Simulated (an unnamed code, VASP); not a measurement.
What PBE and B3LYP cost for Ni

The system is a crystal of composition Ni. A run at the B3LYP level (2 atoms, 6×6×4 k mesh) finished in 43 s in the unnamed code, on 2 threads of an Arm Neoverse V1.

Cell: 2 atoms, space group P6_3/mmc, edges of 2.448, 2.448 and 4.073 Å, angles of 90°, 90° and 120°, 10.57 Å³ per atom. Single points with forces and stress, run with the unnamed code. Settings: spin-polarised.

Method  Basis              k mesh   Gap (eV)  Pressure (GPa)  Net moment (μB)  Wall time  Hardware                                            Notes
LDA     all-electron LAPW  12×12×7  none      −11.0           1.24             21 s       2 threads, Arm Neoverse V2                          also bands on a path
PBE     all-electron LAPW  12×12×7  none      7.3             1.30             21 s       2 threads, Arm Neoverse V2                          also bands on a path
r²SCAN  PAW, 500 eV        12×12×7  none      −0.5            1.48             15 s       2 threads, Arm Neoverse V2                          also bands on a path
B3LYP   PAW, 420 eV        6×6×4    none      8.8             1.36             43 s       2 threads, Arm Neoverse V1                          also fields on a grid
HSE06   PAW, 420 eV        8×8×4    none      15.4            1.56             45 s       1 × NVIDIA H100 + 2 threads, AMD EPYC 7R13 (Zen 3)
PBE0    PAW, 420 eV        6×6×4    none      −0.2            1.43             47 s       1 × NVIDIA H100 + 2 threads, AMD EPYC 7R13 (Zen 3)  also fields on a grid

No ratio to PBE is drawn for the higher levels, since the runs differ in hardware or settings.

The starting cell is the same as above. Relaxations of cell and atoms, computed with VASP 6.6.1. Further output: populations. Settings: plane waves to 600 eV with PAW (Ni); spin-polarised.

Method     k mesh   Relaxed volume (Å³/atom)  Gap (eV)  Net moment (μB)
LDA        14×14×7  10.06                     none      1.09
r²SCAN-D4  13×13×7  10.44                     none      1.34

The starting cell is the same as at the start above. Relaxations of cell and atoms, run with the unnamed code. Settings: plane waves to 420 eV with PAW; spin-polarised.

Method  k mesh   Relaxed volume (Å³/atom)  Gap (eV)  Net moment (μB)  Wall time  Hardware
PBE     12×12×7  10.94                     none      1.33             13 s       2 threads, Arm Neoverse V2
PBE0    6×6×4    10.56                     none      1.43             99 s       1 × NVIDIA H100 + 2 threads, AMD EPYC 7R13 (Zen 3)

No ratio is drawn from the two times, since the runs differ in hardware and settings.

The B3LYP run was launched with:
    dft run input.yaml --threads 2 --pin off --max-ram 5632MiB --backend cpu --events-out ev --progress --plain --runs-dir out

Each time is the wall time of a single run on a shared host, where other jobs can slow it. Other jobs may have used the GPU too. The unnamed code was a development build of December 2026, and later builds may differ in speed. With spin, its times can include a search for a lower state. The 6×6×4 mesh is coarse, and a denser one would cost more. Some runs may not have reached the lowest state. Results belong to these settings; their convergence is not shown here.
